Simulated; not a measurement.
# How long does B2GP-PLYP take for C3H7O?

C3H7O (SMILES [CH2]OCC) has 11 atoms, and is taken here as neutral and with spin multiplicity 4, which need not be its ground state. A run at the B2GP-PLYP/def2-TZVP level (166 basis functions) needed 26 s, on 4 threads of an Arm Neoverse V2. Every run below took under a minute.

Neighbour distances: C–O 1.34 to 1.42 Å, C–C 1.51 Å, C–H 1.08 to 1.10 Å. Single points with forces, run with an electronic-structure code. Settings: unrestricted. Each one ran with 4 threads of an Arm Neoverse V2.

| Method | Basis | Energy (hartree) | Dipole (D) | Wall time | Notes |
| --- | --- | --- | --- | --- | --- |
| B3LYP5 | cc-pVTZ-DK (218 functions) | −193.42774 | 2.15 | 6.5 s |  |
| B2GP-PLYP | def2-TZVP (166 functions) | −193.21588 | – | 26 s | 4 frozen orbitals |

No ratio is drawn from the two times, since the runs differ in settings.

The B2GP-PLYP/def2-TZVP run was launched with `dft run in.yaml --threads 4 --pin off --events-out ev --progress --plain --max-ram 10444MiB`.

Times are wall-clock times, each measured once on a host shared with other jobs, which makes it rough. The times of the program are those of a development build of December 2026. Unless noted, its times include a search for a lower state from other starts. Results belong to these settings; their convergence is not shown here.
